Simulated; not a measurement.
# MoB at 11 levels of theory: results, times and hardware

MoB has 2 atoms, and is taken here as neutral and with spin multiplicity 2. A run at the CCSDTQ/def2-SVP level (45 basis functions) took 1.9 min, on one NVIDIA H100 GPU and 2 threads of an AMD EPYC 7R13 (Zen 3). Every run below took under five minutes.

Neighbour distances: Mo–B 1.77 Å. Single points, computed with an electronic-structure code. Settings: def2-SVP (45 functions); core potential.

| Method | Energy (hartree) | Correlation energy (hartree) | Wall time | Hardware | Notes |
| --- | --- | --- | --- | --- | --- |
| PBE | −92.77372 | – | 16 s | 1 thread, AMD EPYC 7R13 (Zen 3) | unrestricted |
| B97M-V | −92.79079 | – | 49 s | 1 thread, AMD EPYC 7R13 (Zen 3) | unrestricted |
| r²SCAN | −92.80081 | – | 46 s | 1 thread, AMD EPYC 7R13 (Zen 3) | unrestricted |
| HF | −91.97647 | – | 4.0 s | 1 thread, AMD EPYC 7R13 (Zen 3) | unrestricted |
| B3LYP | −92.81046 | – | 12 s | 1 thread, AMD EPYC 7R13 (Zen 3) | unrestricted |
| PBE0 | −92.73483 | – | 12 s | 1 thread, AMD EPYC 7R13 (Zen 3) | unrestricted |
| ωB97M-V | −92.67409 | – | 19 s | 1 thread, AMD EPYC 7R13 (Zen 3) | unrestricted |
| B2PLYP | −92.56989 | – | 21 s | 1 thread, AMD EPYC 7R13 (Zen 3) | 5 frozen orbitals; unrestricted |
| RPA@PBE | −92.30594 | −0.36869 | 22 s | 1 thread, AMD EPYC 7R13 (Zen 3) | 5 frozen orbitals; unrestricted |
| CCSDT(Q) | −92.21231 | −0.27680 | 44 s | 1 thread, AMD EPYC 7R13 (Zen 3) | 5 frozen orbitals; restricted open-shell |
| CCSDTQ | −92.21202 | −0.27651 | 1.9 min | 1 × NVIDIA H100 + 2 threads, AMD EPYC 7R13 (Zen 3) | 5 frozen orbitals; restricted open-shell |

No ratio to PBE is drawn for the higher levels, because of different hardware or settings or searches for a lower state. ⟨S²⟩ of the unrestricted determinant reaches 2.50, against 0.75 for a pure spin state. The T1 diagnostic reaches 0.070, so coupled cluster is less dependable here than usual.

The CCSDTQ run was launched with `dft run in.yaml --threads 2 --pin off --events-out ev --progress --plain --max-ram 16896MiB --backend cuda --devices 0, --max-vram 18GiB`.

Times are wall-clock times, each measured once on a host shared with other jobs, which makes it rough. Other jobs may have used the GPU too. The program was a development build of December 2026, and later builds may differ in speed. Unless noted, its times include a search for a lower state from other starts. The results hold for the settings shown, and need not be converged.
